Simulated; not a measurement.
# C10H18NiO6: results and run times by method

C10H18NiO6 has 35 atoms, and is taken here as neutral and with spin multiplicity 1. A run at the RPA@PBE/def2-SVP level (345 basis functions) needed 8.6 s, on one NVIDIA H100 GPU and 2 threads of an AMD EPYC 7R13 (Zen 3), building on an earlier run.

Neighbour distances include: Ni–O 1.85 to 1.87 Å, C–O 1.28 to 1.29 Å, C–C 1.41 to 1.51 Å, O–H 0.97 to 0.99 Å. No bond of normal length joins C10H14NiO4, H2O and H2O, which come within 1.83 Å. Single points, computed with an electronic-structure code. Settings: no search from other starts; started from an earlier run. Each one ran with one NVIDIA H100 GPU and 2 threads of an AMD EPYC 7R13 (Zen 3).

| Method | Basis | Energy (hartree) | Correlation energy (hartree) | HOMO–LUMO gap (eV) | Wall time | Notes |
| --- | --- | --- | --- | --- | --- | --- |
| PBE-D4 | def2-TZVP (649 functions) | −2350.88178 | – | 1.28 | 4.4 s | density fitting |
| r²SCAN-D4 | def2-TZVP (649 functions) | −2351.61853 | – | 1.68 | 6.0 s | density fitting |
| CAM-B3LYP-D4 | def2-TZVP (649 functions) | −2351.80815 | – | 7.27 | 8.0 s | density fitting |
| PBE0-D4 | def2-TZVP (649 functions) | −2350.87711 | – | 4.85 | 5.5 s | density fitting |
| r²SCANh-D4 | def2-TZVP (649 functions) | −2351.53651 | – | 3.18 | 6.5 s | density fitting |
| MP2 | def2-SVP (345 functions) | −2347.29133 | −2.85447 | – | 4.2 s | 21 frozen orbitals |
| RPA@PBE | def2-SVP (345 functions) | −2348.68208 | −4.56132 | – | 8.6 s | 21 frozen orbitals |

No ratio to PBE-D4/def2-TZVP is drawn for the higher levels, because of different settings or a start from an earlier run.

The RPA@PBE/def2-SVP run was launched with `dft run in.yaml --threads 2 --pin off --events-out ev --progress --plain --max-ram 22528MiB --backend cuda --devices 0, --max-vram 18GiB`.

Each time is the wall time of a single run on a shared host, where other jobs can slow it. Other jobs may have used the GPU too. The times of the program are those of a development build of December 2026. Results belong to these settings; their convergence is not shown here.
